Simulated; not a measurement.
How long does CCSD(T) take for C2H5BFGa?

C2H5BFGa (SMILES C=[C]([GaH2])BF) has 10 atoms, and is taken here as neutral and with spin multiplicity 1. A run at the CCSD(T)/def2-TZVPP level (242 basis functions) took 2.3 min, on 4 threads of an Arm Neoverse V2. Every run below took under five minutes.

Neighbour distances include: Ga–C 1.97 Å, B–F 1.33 Å, C–C 1.34 Å, B–C 1.54 Å. Single points, computed with an electronic-structure code. Each run used 4 threads of an Arm Neoverse V2.

Method        Basis                       Energy (hartree)  Correlation energy (hartree)  HOMO–LUMO gap (eV)  Dipole (D)  Wall time  Notes
LDA           def2-TZVPP (242 functions)  −2124.15887       –                             3.34                –           1.1 s
revPBE-D4     def2-TZVPP (242 functions)  −2128.67272       –                             3.55                –           1.7 s
B97M-V        def2-TZVPP (242 functions)  −2128.47255       –                             3.99                –           8.5 s
r²SCAN-D4     def2-TZVPP (242 functions)  −2128.74096       –                             3.93                1.75        4.1 s      also forces
CAM-B3LYP-D4  def2-TZVPP (242 functions)  −2128.90073       –                             8.06                –           3.0 s
HSE06-D4      def2-TZVPP (242 functions)  −2128.36762       –                             4.89                –           2.8 s
PBE0-D4       def2-TZVPP (242 functions)  −2128.37932       –                             5.67                –           2.5 s
PBE-QIDH      def2-TZVPP (242 functions)  −2128.00887       –                             –                   –           4.3 s      13 frozen orbitals
MP2           def2-QZVPP (467 functions)  −2127.36314       −1.19034                      –                   –           17 s       13 frozen orbitals
RPA@PBE       def2-TZVPP (242 functions)  −2127.49070       −1.43912                      –                   –           4.3 s      13 frozen orbitals
CCSD(T)       def2-TZVPP (242 functions)  −2127.08015       −0.95680                      –                   –           2.3 min    13 frozen orbitals

On like hardware and at like settings, PBE-QIDH/def2-TZVPP took about 4.1 times as long as LDA/def2-TZVPP, RPA@PBE/def2-TZVPP about 4.1 times and CCSD(T)/def2-TZVPP about 130 times. No ratio to LDA/def2-TZVPP is drawn for r²SCAN-D4/def2-TZVPP or MP2/def2-QZVPP, since the runs differ in settings.

The CCSD(T)/def2-TZVPP run was launched with:
    dft run in.yaml --threads 4 --pin off --events-out ev --progress --plain --max-ram 10444MiB

Each time is the wall time of a single run on a host shared with other jobs, which makes it rough. The times of the program are those of a development build of December 2026. Unless noted, its times include a search for a lower state from other starts. The results hold for the settings shown, and need not be converged.
